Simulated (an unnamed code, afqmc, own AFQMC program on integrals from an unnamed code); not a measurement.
Timings for AlSi: PBE, full CI and more

AlSi has 2 atoms, and is taken here with a charge of +1 and with spin multiplicity 3, which need not be its ground state. A run at the full CI/cc-pVDZ level (36 basis functions) finished in 55 s in the unnamed code, on 1 thread of an Arm Neoverse N1.

Neighbour distances: Al–Si 2.42 Å. Single points, run with the unnamed code.

Method          Basis                      Energy (hartree)  Correlation energy (hartree)  Wall time  Hardware                   Notes
PBE             cc-pVTZ (68 functions)     −531.27532        –                             4.7 s      1 thread, Arm Neoverse V2  unrestricted
r²SCAN          cc-pVTZ (68 functions)     −531.49492        –                             17 s       1 thread, Arm Neoverse V2  unrestricted
HF              cc-pVTZ (68 functions)     −530.53655        –                             4.3 s      1 thread, Arm Neoverse V2  unrestricted
B3LYP           cc-pVTZ (68 functions)     −531.59259        –                             8.5 s      1 thread, Arm Neoverse V2  unrestricted
PBE0            cc-pVTZ (68 functions)     −531.31708        –                             4.8 s      1 thread, Arm Neoverse V2  unrestricted
ωB97M-V         cc-pVTZ (68 functions)     −531.52315        –                             20 s       1 thread, Arm Neoverse V2  unrestricted
B2PLYP          cc-pVTZ (68 functions)     −531.31803        –                             14 s       1 thread, Arm Neoverse V2  10 frozen orbitals; unrestricted
RPA@PBE         cc-pVTZ (68 functions)     −530.75773        −0.24979                      9.0 s      1 thread, Arm Neoverse V2  10 frozen orbitals; unrestricted
SC-NEVPT2(6,5)  STO-3G (18 functions)      −525.23206        –                             0.30 s     1 thread, Arm Neoverse V2  restricted open-shell; no search from other starts; scalar-relativistic; also forces
CCSD            cc-pVTZ-DK (68 functions)  −531.69965        −0.13354                      9.0 s      1 thread, Arm Neoverse V2  10 frozen orbitals; restricted open-shell; scalar-relativistic
CCSDT           STO-3G (18 functions)      −524.44378        −0.05521                      0.75 s     1 thread, Arm Neoverse V2  10 frozen orbitals; unrestricted
CCSDT(Q)        cc-pVDZ (36 functions)     −530.64054        −0.13391                      4.9 s      1 thread, Arm Neoverse N1  10 frozen orbitals; restricted open-shell; no search from other starts
full CI         cc-pVDZ (36 functions)     −530.64063        –                             55 s       1 thread, Arm Neoverse N1  10 frozen orbitals; restricted open-shell

No ratio to PBE/cc-pVTZ is drawn for the higher levels, because of different hardware or settings or searches for a lower state. ⟨S²⟩ of the unrestricted determinant reaches 2.15, against 2.00 for a pure spin state. The T1 diagnostic reaches 0.045, so coupled cluster is less dependable here than usual.

Another geometry was used too. Neighbour distances: Al–Si 2.40 Å. Single point, computed with afqmc (an in-house AFQMC program). Settings: cc-pVTZ (68 functions); restricted open-shell; 6 correlated electrons; integrals made beforehand. AFQMC/HF (phaseless, with the HF trial state; statistical error 0.75 millihartree) result: energy −530.66403 hartree.

The geometry is the same as just above. Single points, computed with the unnamed code.

Method   Basis                   Energy (hartree)  Correlation energy (hartree)  Wall time  Hardware                                           Notes
PBE      cc-pVTZ (68 functions)  −531.27528        –                             3.6 s      1 thread, AMD EPYC 7B13 (Zen 3)                    unrestricted
MP2      6-31G (26 functions)    −530.51143        −0.04392                      1.2 s      1 thread, AMD EPYC 7B13 (Zen 3)                    no frozen orbitals; unrestricted
full CI  6-31G (26 functions)    −530.53969        –                             12 s       1 × NVIDIA H100 + 1 thread, AMD EPYC 7R13 (Zen 3)  10 frozen orbitals; restricted open-shell

No ratio to PBE/cc-pVTZ is drawn for MP2/6-31G or full CI/6-31G, since the runs differ in hardware or settings. ⟨S²⟩ of the unrestricted determinant reaches 2.51, against 2.00 for a pure spin state.

The full CI/cc-pVDZ run was launched with:
    dft run in.yaml --threads 1 --pin off --events-out ev --progress --plain --max-ram 2393MiB

Each time is the wall time of a single run on a shared host, where other jobs can slow it. Other jobs may have used the GPU too. The unnamed code was a development build of December 2026, and later builds may differ in speed. Unless noted, its times include a search for a lower state from other starts. Results belong to these settings; their convergence is not shown here.
